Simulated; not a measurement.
# How long does r²SCAN take for CH5BeSi?

CH5BeSi has 8 atoms, and is taken here with a charge of +1 and with spin multiplicity 1. A run at the r²SCAN-D4/def2-SVP level (66 basis functions) needed 3.3 s, on 2 threads of an AMD EPYC (Zen 3). Every run below took under ten seconds.

Neighbour distances: Si–C 1.82 Å, Be–C 1.86 Å, C–H 1.09 Å, Be–H 1.29 to 1.56 Å. No bond of normal length joins CH4BeSi and H, which come within 0.85 Å. Single points, run with an electronic-structure code. Each one ran with 2 threads of an AMD EPYC (Zen 3).

| Method | Basis | Energy (hartree) | Wall time | Notes |
| --- | --- | --- | --- | --- |
| r²SCAN-D4 | def2-SVP (66 functions) | −344.75706 | 3.3 s | no search from other starts |
| HF | STO-3G (24 functions) | −340.04991 | 0.55 s |  |

No cost ratio is given, since the runs differ in settings.

The r²SCAN-D4/def2-SVP run was launched with `dft run input.yaml --threads 2 --pin off --max-ram 4350MiB --events-out events.jsonl --progress --plain --runs-dir runs`.

Times are wall-clock times, each measured once on a shared host, where other jobs can slow it. The times of the program are those of a development build of December 2026. Unless noted, its times include a search for a lower state from other starts. The results hold for the settings shown, and need not be converged.
